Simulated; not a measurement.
# What HF and r²SCAN cost for C3H3LiSi

C3H3LiSi has 8 atoms, and is taken here as neutral and with spin multiplicity 1. A run at the r²SCAN-D4/def2-SVP level (84 basis functions) needed 1.3 s, on 2 threads of an Arm Neoverse V2.

Neighbour distances include: Si–C 1.75 Å, C–C 1.22 to 1.40 Å, Li–C 1.93 to 2.18 Å, Si–H 1.47 Å. Single points, run with an electronic-structure code. Hardware for each run: 2 threads of an Arm Neoverse V2.

| Method | Basis | Energy (hartree) | Wall time | Notes |
| --- | --- | --- | --- | --- |
| r²SCAN-D4 | def2-SVP (84 functions) | −412.72733 | 1.3 s | no search from other starts |
| HF | STO-3G (32 functions) | −406.68778 | 0.10 s |  |

No cost ratio is given, since the runs differ in settings.

The r²SCAN-D4/def2-SVP run was launched with `dft run input.yaml --threads 2 --pin off --max-ram 4350MiB --events-out events.jsonl --progress --plain --runs-dir runs`.

Each time is the wall time of a single run on a shared host, where other jobs can slow it. The times of the program are those of a development build of December 2026. Unless noted, its times include a search for a lower state from other starts. Results belong to these settings; their convergence is not shown here.
